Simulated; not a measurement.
# The cost of calculations on C5H7BClF

C5H7BClF (SMILES C=CC=C(F)CBCl) has 15 atoms, and is taken here as neutral and with spin multiplicity 1. A run at the CCSD(T)/def2-SVP level (151 basis functions) finished in 61 s, on 2 threads of an Intel Xeon at 2.7 GHz.

Neighbour distances include: B–Cl 1.76 Å, C–F 1.35 Å, C–C 1.35 to 1.49 Å, B–C 1.57 Å. Single points, run with an electronic-structure code. Each run used 2 threads of an Intel Xeon at 2.7 GHz.
- MP2 (def2-TZVPP, 357 functions; 12 frozen orbitals): 28 s; energy −778.51200 hartree, correlation energy −1.33727 hartree
- CCSD(T) (def2-SVP, 151 functions; 12 frozen orbitals): 61 s; energy −777.82351 hartree, correlation energy −1.16800 hartree

No ratio is drawn from the two times, since the runs differ in settings.

Another geometry was used too. Neighbour distances include: B–Cl 1.69 Å, C–F 1.36 Å, C–C 1.33 to 1.50 Å, B–C 1.60 Å. Single point, computed with an electronic-structure code. Settings: def2-SVP (151 functions); no search from other starts. r²SCAN-D4 took 3.6 s on 2 threads of an Intel Xeon at 2.7 GHz. Result: energy −779.04314 hartree.

The CCSD(T)/def2-SVP run was launched with `dft run input.yaml --threads 2 --pin off --max-ram 5220MiB --events-out events.jsonl --progress --plain --runs-dir runs`.

Times are wall-clock times, each measured once on a shared host, where other jobs can slow it. The times of the program are those of a development build of December 2026. Unless noted, its times include a search for a lower state from other starts. The results hold for the settings shown, and need not be converged.
